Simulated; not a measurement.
# What PBE and PBE0 cost for WH6O2F2

WH6O2F2 has 11 atoms, and is taken here as neutral and with spin multiplicity 1. A geometry optimisation at the PBE0-D4/def2-SVP level (118 basis functions) took 38 s, on 4 threads of an Arm Neoverse V2.

Neighbour distances at the start include: W–F 1.88 Å, W–O 1.88 to 1.93 Å, W–H 1.67 to 1.70 Å, F–H 0.93 Å. No bond of normal length joins WH5O2F and HF, which come within 1.79 Å. Geometry optimisation, run with an electronic-structure code. Settings: def2-SVP (118 functions); core potential. PBE0-D4 took 38 s on 4 threads of an Arm Neoverse V2. Result: energy −420.26260 hartree, dipole 3.26 D.

Neighbour distances at the start include: W–F 1.92 Å, W–O 1.88 to 1.93 Å, W–H 1.70 to 1.73 Å, F–H 0.93 Å. No bond of normal length joins WH5O2F and HF, which come within 2.21 Å. Geometry optimisation, computed with an electronic-structure code. Settings: def2-SVP (118 functions); core potential. PBE took 40 s on 2 threads of an Arm Neoverse V1. Result: energy −420.30416 hartree, dipole 4.90 D.

The PBE0-D4 run was launched with `dft run input.yaml --threads 4 --pin off --max-ram 5120MiB --backend cpu --events-out ev --progress --plain --runs-dir out`.

Each time is the wall time of a single run on a host shared with other jobs, which makes it rough. The times of the program are those of a development build of December 2026. Unless noted, its times include a search for a lower state from other starts. The results hold for the settings shown, and need not be converged.
